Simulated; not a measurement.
Fe2O: results and run times by method

Fe2O has 3 atoms, and is taken here with a charge of −1 and with spin multiplicity 6, which need not be its ground state. A run at the PBE0-D4/def2-SVPD level (91 basis functions) needed 2.4 min, on 4 threads of an Arm Neoverse V2.

Neighbour distances: Fe–Fe 2.55 Å, Fe–O 1.76 to 1.80 Å. Single points, run with an electronic-structure code. Settings: unrestricted. Each run used 4 threads of an Arm Neoverse V2.

Method     Basis                     Energy (hartree)  Wall time  Notes
LDA        def2-TZVPPD               −2597.29449       45 s
PBE-D4     def2-TZVPPD               −2602.18118       2.3 min
r²SCAN-D4  def2-TZVPPD               −2602.63901       11 min
B3LYP-D4   def2-TZVPPD               −2602.76761       4.0 min
PBE0-D4    def2-SVPD (91 functions)  −2601.71579       2.4 min
ωB97M-V    def2-TZVPPD               −2602.51042       6.2 min
B2PLYP     def2-TZVPPD               −2602.27838       13 min     11 frozen orbitals

No ratio to PBE-D4/def2-TZVPPD is drawn for the higher levels, because of different settings or searches for a lower state. ⟨S²⟩ of the unrestricted determinant reaches 10.68, against 8.75 for a pure spin state.

The PBE0-D4/def2-SVPD run was launched with:
    dft run input.yaml --threads 4 --pin off --max-ram 10240MiB --backend cpu --events-out ev --progress --plain --runs-dir out

Each time is the wall time of a single run on a shared host, where other jobs can slow it. The program was a development build of December 2026, and later builds may differ in speed. Unless noted, its times include a search for a lower state from other starts. Results belong to these settings; their convergence is not shown here.
